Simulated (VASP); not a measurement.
# BeSn2S3: results and run times by method

The system is a crystal of composition BeSn2S3. A run at the r²SCAN level (6 atoms, 8×10×4 k mesh) finished in 36 min in VASP, with 1 MPI rank on an AMD EPYC (Zen 5).

Cell: 6 atoms, space group Pm, edges of 5.157, 3.597 and 8.629 Å, angles of 90°, 95.6° and 90°, 26.55 Å³ per atom. Single points with forces and stress, computed with VASP 6.6.1. Settings: an 8×10×4 k mesh; no spin polarisation.

| Method | Basis | Gap (eV) | Pressure (GPa) | Largest force (eV/Å) | Wall time | Hardware | Notes |
| --- | --- | --- | --- | --- | --- | --- | --- |
| PBE | PAW (Be, S, Sn_d), 520 eV | 0.59 | 0.0 | 0.021 | 17 min | 1 MPI rank, Intel Xeon Platinum 8259CL (Cascade Lake) |  |
| r²SCAN | PAW (Be, S, Sn_d), 660 eV | 0.77 | −0.9 | 0.262 | 36 min | 1 MPI rank, AMD EPYC (Zen 5) | also fields on a grid |

No ratio is drawn from the two times, since the runs differ in hardware and settings. The time of r²SCAN includes a first step with PBE, which took 9.4 min.

Each step of the r²SCAN run was launched with `mpirun -np 1 vasp_std > vasp.out`.

Each time is the wall time of a single run on a shared host, where other jobs can slow it. Gaps are read on the k mesh, which can miss the band edges. The results hold for the settings shown, and need not be converged.
